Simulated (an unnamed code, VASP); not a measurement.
# Lu2YAs3: PBEsol and r²SCAN

The system is a crystal of composition Lu2YAs3. A relaxation of cell and atoms at the r²SCAN+rVV10 level (6 atoms, 6×6×2 k mesh) needed 2.1 h in VASP, with 1 MPI rank on an AMD EPYC (Zen 5).

Starting cell: 6 atoms, space group P3m1, edges of 4.457, 4.457 and 10.930 Å, angles of 90°, 90° and 120°, 31.34 Å³ per atom. Relaxation of cell and atoms, run with VASP 6.6.1. Settings: plane waves to 660 eV with PAW (As, Lu, Y_sv); a 6×6×2 k mesh; no spin polarisation. r²SCAN+rVV10 took 2.1 h with 1 MPI rank on an AMD EPYC (Zen 5). Result: relaxed volume 31.92 Å³/atom, gap 1.89 eV.

The time of r²SCAN+rVV10 includes a first relaxation with PBE, which took 33 min.

Starting cell: 6 atoms, space group P1, edges of 4.408, 4.453 and 10.855 Å, angles of 90.3°, 89.9° and 118.8°, 31.12 Å³ per atom. Relaxation of cell and atoms, computed with the unnamed code. Further output: fields on a grid. Settings: plane waves to 420 eV with PAW; a 6×6×2 k mesh; no spin polarisation; PBEsol. Result: relaxed volume 31.34 Å³/atom, gap 1.51 eV.

Each step of the r²SCAN+rVV10 run was launched with `mpirun -np 1 vasp_std > vasp.out`.

Times are wall-clock times, each measured once on a shared host, where other jobs can slow it. The unnamed code was a development build of December 2026. Gaps are read on the k mesh, which can miss the band edges. Results belong to these settings; their convergence is not shown here.
